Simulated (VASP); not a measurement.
# The cost of calculations on Cd3S

The system is a crystal of composition Cd3S. A run at the r²SCAN level (4 atoms, 4×4×4 k mesh) took 66 s in VASP, with 1 MPI rank on an Intel Xeon.

Cell: 4 atoms, space group Pm-3m, edges of 4.490 Å, angles of 90°, 22.63 Å³ per atom. Single points, run with VASP 6.6.1. Settings: a 4×4×4 k mesh; no spin polarisation.
- PBE (plane waves to 520 eV with PAW (Cd, S); also fields on a grid): 20 s with 1 MPI rank on an AMD EPYC 7R13 (Zen 3); no gap, pressure −0.8 GPa
- r²SCAN (plane waves to 550 eV with PAW (Cd, S)): 66 s with 1 MPI rank on an Intel Xeon; no gap, pressure −2.5 GPa

No ratio is drawn from the two times, since the runs differ in hardware and settings. The time of r²SCAN includes a first step with PBE, which took 14 s.

The starting cell is the same as above. Relaxation of cell and atoms, computed with VASP 6.6.1. Settings: plane waves to 550 eV with PAW (Cd, S); a 10×10×10 k mesh; no spin polarisation. r²SCAN took 16 min with 1 MPI rank on an AMD EPYC (Zen 5). Result: relaxed volume 21.56 Å³/atom, no gap.

The time of r²SCAN includes a first relaxation with PBE, which took 96 s.

Each step of the r²SCAN (single point) run was launched with `mpirun -np 1 vasp_std > vasp.out`.

Each time is the wall time of a single run on a shared host, where other jobs can slow it. The results hold for the settings shown, and need not be converged.
